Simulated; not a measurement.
# What PBE and RPA@PBE cost for Cu2O2

Cu2O2 has 4 atoms, and is taken here with a charge of −1 and with spin multiplicity 2. A run at the RPA@PBE/def2-TZVPD level (176 basis functions) needed 10 s, on 4 threads of an Intel Xeon at 2.5 GHz, building on an earlier run.

Neighbour distances: Cu–Cu 2.54 Å, Cu–O 1.76 to 1.81 Å. Single points, computed with an electronic-structure code. Settings: unrestricted; no search from other starts. Each run used 4 threads of an Intel Xeon at 2.5 GHz.

| Method | Basis | Energy (hartree) | Correlation energy (hartree) | Wall time | Notes |
| --- | --- | --- | --- | --- | --- |
| PBE-D4 | def2-TZVPD (176 functions) | −3430.97001 | – | 8.0 s | started from an earlier run |
| B97M-V | def2-TZVPD (176 functions) | −3430.85903 | – | 43 s | started from an earlier run |
| r²SCAN-D4 | def2-TZVPD (176 functions) | −3431.49577 | – | 26 s | started from an earlier run |
| HF | 6-31G (72 functions) | −3427.00770 | – | 8.5 s |  |
| BHLYP-D4 | def2-TZVPD (176 functions) | −3431.34415 | – | 30 s | started from an earlier run |
| LC-ωPBE | def2-TZVPD (176 functions) | −3431.04595 | – | 17 s | started from an earlier run |
| PBE0-D4 | def2-TZVPD (176 functions) | −3430.91293 | – | 26 s | started from an earlier run |
| PBE-QIDH | def2-TZVPD (176 functions) | −3430.31562 | – | 28 s | 20 frozen orbitals; started from an earlier run |
| MP2 | def2-TZVPD (176 functions) | −3428.87866 | −1.25502 | 40 s | 20 frozen orbitals; started from an earlier run |
| RPA@PBE | def2-TZVPD (176 functions) | −3429.30830 | −1.92090 | 10 s | 20 frozen orbitals; started from an earlier run |

No ratio to PBE-D4/def2-TZVPD is drawn for the higher levels, because of a start from an earlier run. The highest filled level lies above zero in at least one run, where the extra charge is then held only by the finite basis. ⟨S²⟩ of the unrestricted determinant reaches 2.15, against 0.75 for a pure spin state.

The RPA@PBE/def2-TZVPD run was launched with `dft run in.yaml --threads 4 --pin off --events-out ev --progress --plain --max-ram 3916MiB`.

Each time is the wall time of a single run on a host shared with other jobs, which makes it rough. The times of the program are those of a development build of December 2026. Results belong to these settings; their convergence is not shown here.
